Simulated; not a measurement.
AlSnSi2H6: results and run times by method

AlSnSi2H6 has 10 atoms, and is taken here with a charge of +1 and with spin multiplicity 1. A run at the r²SCAN-D4/def2-SVP level (110 basis functions) needed 1.8 s, on 2 threads of an Intel Xeon 6975P-C (Granite Rapids). Every run below took under ten seconds.

Neighbour distances include: Sn–Si 2.73 to 2.77 Å, Al–Sn 2.96 Å, Al–Si 2.53 Å, Si–H 1.48 to 1.49 Å. Single points, run with an electronic-structure code. Each run used 2 threads of an Intel Xeon 6975P-C (Granite Rapids).

Method     Basis                     Energy (hartree)  HOMO–LUMO gap (eV)  Wall time  Notes
r²SCAN-D4  def2-SVP (110 functions)  −1038.69618       1.57                1.8 s      no search from other starts; core potential
HF         STO-3G (60 functions)     −6776.69906       –                   0.64 s

No cost ratio is given, since the runs differ in settings.

The r²SCAN-D4/def2-SVP run was launched with:
    dft run input.yaml --threads 2 --pin off --max-ram 4350MiB --events-out events.jsonl --progress --plain --runs-dir runs

Times are wall-clock times, each measured once on a shared host, where other jobs can slow it. The program was a development build of December 2026, and later builds may differ in speed. Unless noted, its times include a search for a lower state from other starts. The results hold for the settings shown, and need not be converged.
